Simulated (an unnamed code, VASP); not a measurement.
# K7MgTa8O23 at 2 levels of theory: results, times and hardware

The system is a supercell of composition K7MgTa8O23 with a charge of −1 per cell. A run at the r²SCAN level (39 atoms, 1×1×1 shifted k mesh) finished in 26 min in VASP, with 1 MPI rank on an Intel Xeon Platinum 8259CL (Cascade Lake).

Starting cell: 39 atoms, edges of 7.971 Å, angles of 90°, 12.99 Å³ per atom. Relaxation of the atoms, run with the unnamed code. Further output: populations. Settings: plane waves to 420 eV with PAW; a 1×1×1 shifted k mesh; no spin polarisation; symmetry off; PBEsol. Result: gap 0.13 eV.

Cell: 39 atoms, edges of 7.971 Å, angles of 90°, 12.99 Å³ per atom. Its atoms' positions may differ from those above. Single point with forces, stress and fields on a grid, computed with VASP 6.6.1. Settings: plane waves to 580 eV with PAW (K_sv, Mg, O, Ta_pv); a 1×1×1 shifted k mesh; no spin polarisation; symmetry off. r²SCAN took 26 min with 1 MPI rank on an Intel Xeon Platinum 8259CL (Cascade Lake). Result: largest force 0.463 eV/Å.

The time of r²SCAN includes a first step with PBE, which took 7.3 min.

Each step of the r²SCAN run was launched with `mpirun -np 1 vasp_std > vasp.out`.

Times are wall-clock times, each measured once on a shared host, where other jobs can slow it. The unnamed code was a development build of December 2026. Gaps lie between the cell's highest filled and lowest empty level on the k mesh. The 1×1×1 mesh is coarse, and a denser one would cost more. The results hold for the settings shown, and need not be converged.
